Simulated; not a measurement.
# How long does HSE06 take for W23S47F?

The system is a supercell of composition W23S47F with a charge of −1 per cell. A run at the HSE06 level (71 atoms, 1×1×1 shifted k mesh) took 73 s, on one NVIDIA H100 GPU and 4 threads of an AMD EPYC 7R13 (Zen 3), building on an earlier run. Every run below took under five minutes.

Cell: 71 atoms, edges of 10.833, 10.833 and 12.165 Å, angles of 90°, 90° and 120°, 17.41 Å³ per atom. Single points with forces, computed with an electronic-structure code. Settings: spin-polarised; total moment held. Each run used one NVIDIA H100 GPU and 4 threads of an AMD EPYC 7R13 (Zen 3).

| Method | Basis | k mesh | Gap (eV) | Largest force (eV/Å) | Net moment (μB) | Wall time | Notes |
| --- | --- | --- | --- | --- | --- | --- | --- |
| PBE | PAW (an earlier set), 420 eV | 2×2×2 shifted | 0.07 | 0.116 | 2.00 | 22 s | started from an earlier run; also populations, field gradients and analysis of states |
| r²SCAN | PAW (an earlier set), 500 eV | 2×2×2 shifted | 0.25 | 0.328 | 2.00 | 25 s |  |
| HSE06 | PAW (an earlier set), 420 eV | 1×1×1 shifted | 0.79 | 0.532 | 2.00 | 73 s | started from an earlier run; also populations, field gradients and analysis of states |

No ratio to PBE is drawn for r²SCAN or HSE06, since the runs differ in settings. At one k point in this cell, the results of HSE06 may be off.

Each time is the wall time of a single run on a shared host, where other jobs can slow it. Other jobs may have used the GPU too. The program was a development build of December 2026, and later builds may differ in speed. With spin, its times can include a search for a lower state. Gaps lie between the cell's highest filled and lowest empty level on the k mesh. The results hold for the settings shown, and need not be converged.
